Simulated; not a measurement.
# BPNH2F: results and run times by method

BPNH2F (SMILES N=BPF) has 6 atoms, and is taken here as neutral and with spin multiplicity 1. A run at the r²SCAN-D4/def2-SVP level (70 basis functions) took 3.3 s, on 1 thread of an AMD EPYC (Zen 3). Every run below took under ten seconds.

Neighbour distances include: P–F 1.65 Å, B–P 1.88 Å, B–N 1.24 Å, P–H 1.41 Å. Single points, run with an electronic-structure code. Hardware for each run: 1 thread of an AMD EPYC (Zen 3).
- r²SCAN-D4 (def2-SVP, 70 functions; no search from other starts): 3.3 s; energy −521.64818 hartree, HOMO–LUMO gap 4.55 eV
- HF (STO-3G, 26 functions): 0.39 s; energy −514.21680 hartree

No cost ratio is given, since the runs differ in settings.

The r²SCAN-D4/def2-SVP run was launched with `dft run input.yaml --threads 1 --pin off --max-ram 2610MiB --events-out events.jsonl --progress --plain --runs-dir runs`.

Times are wall-clock times, each measured once on a host shared with other jobs, which makes it rough. The program was a development build of December 2026, and later builds may differ in speed. Unless noted, its times include a search for a lower state from other starts. Results belong to these settings; their convergence is not shown here.
